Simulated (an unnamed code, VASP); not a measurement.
# Timings for MgMo: PBE and r²SCAN

The system is a crystal of composition MgMo. A relaxation of cell and atoms at the r²SCAN level (2 atoms, 14×14×14 k mesh) needed 9.4 min in VASP, with 1 MPI rank on an AMD EPYC (Zen 5).

Starting cell: 2 atoms, space group Pm-3m, edges of 3.375 Å, angles of 90°, 19.22 Å³ per atom. Relaxation of cell and atoms, run with VASP 6.6.1. Settings: plane waves to 660 eV with PAW (Mg, Mo_sv); a 14×14×14 k mesh; no spin polarisation. r²SCAN took 9.4 min with 1 MPI rank on an AMD EPYC (Zen 5). Result: relaxed volume 16.80 Å³/atom, no gap.

The time of r²SCAN includes a first relaxation with PBE, which took 84 s.

Starting cell: 2 atoms, space group Pm-3m, edges of 3.248 Å, angles of 90°, 17.14 Å³ per atom. Relaxation of cell and atoms, run with the unnamed code. Further output: fields on a grid. Settings: plane waves to 420 eV with PAW; an 18×18×18 k mesh; no spin polarisation. PBE result: relaxed volume 17.05 Å³/atom, no gap.

Each step of the r²SCAN run was launched with `mpirun -np 1 vasp_std > vasp.out`.

Each time is the wall time of a single run on a shared host, where other jobs can slow it. The unnamed code was a development build of December 2026. The results hold for the settings shown, and need not be converged.
